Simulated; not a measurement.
# CH2ClSi2: results and run times by method

CH2ClSi2 (SMILES [SiH][CH][Si]Cl) has 6 atoms, and is taken here as neutral and with spin multiplicity 2. A run at the r²SCAN-D4/def2-SVP level (78 basis functions) needed 6.0 s, on 1 thread of an Arm Neoverse V1. Every run below took under ten seconds.

Neighbour distances: Si–Cl 2.14 Å, Si–C 1.79 to 1.84 Å, Si–H 1.47 Å, C–H 1.08 Å. Single points, run with an electronic-structure code. Settings: unrestricted. Hardware for each run: 1 thread of an Arm Neoverse V1.
- r²SCAN-D4 (def2-SVP, 78 functions; no search from other starts): 6.0 s; energy −1077.95643 hartree
- HF (STO-3G, 34 functions): 1.4 s; energy −1064.25864 hartree

No ratio is drawn from the two times, since the runs differ in settings. ⟨S²⟩ of the unrestricted determinant reaches 1.46, against 0.75 for a pure spin state.

The r²SCAN-D4/def2-SVP run was launched with `dft run input.yaml --threads 1 --pin off --max-ram 2610MiB --events-out events.jsonl --progress --plain --runs-dir runs`.

Each time is the wall time of a single run on a shared host, where other jobs can slow it. The program was a development build of December 2026, and later builds may differ in speed. Unless noted, its times include a search for a lower state from other starts. Results belong to these settings; their convergence is not shown here.
